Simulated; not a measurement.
# What r²SCAN and CCSD(T) cost for C4H6F2S

C4H6F2S (SMILES CC(=S)CC(F)F) has 13 atoms, and is taken here as neutral and with spin multiplicity 1. A run at the CCSD(T)/def2-SVP level (132 basis functions) needed 25 s, on 4 threads of an Arm Neoverse V1. Every run below took under a minute.

Neighbour distances: C–S 1.63 Å, C–F 1.36 Å, C–C 1.50 to 1.52 Å, C–H 1.10 to 1.11 Å. Single points, computed with an electronic-structure code. Hardware for each run: 4 threads of an Arm Neoverse V1.
- MP2 (def2-TZVPP, 312 functions; 11 frozen orbitals): 8.7 s; energy −752.85026 hartree, correlation energy −1.33368 hartree
- CCSD(T) (def2-SVP, 132 functions; 11 frozen orbitals): 25 s; energy −752.08998 hartree, correlation energy −1.13266 hartree

No cost ratio is given, since the runs differ in settings.

Another geometry was used too. Neighbour distances: C–S 1.62 Å, C–F 1.35 to 1.36 Å, C–C 1.48 to 1.53 Å, C–H 1.09 to 1.10 Å. Single point, computed with an electronic-structure code. Settings: def2-SVP (132 functions); no search from other starts. r²SCAN-D4 took 1.8 s on 4 threads of an Arm Neoverse V1. Result: energy −753.30291 hartree.

The CCSD(T)/def2-SVP run was launched with `dft run input.yaml --threads 4 --pin off --max-ram 7830MiB --events-out events.jsonl --progress --plain --runs-dir runs`.

Times are wall-clock times, each measured once on a host shared with other jobs, which makes it rough. The program was a development build of December 2026, and later builds may differ in speed. Unless noted, its times include a search for a lower state from other starts. Results belong to these settings; their convergence is not shown here.
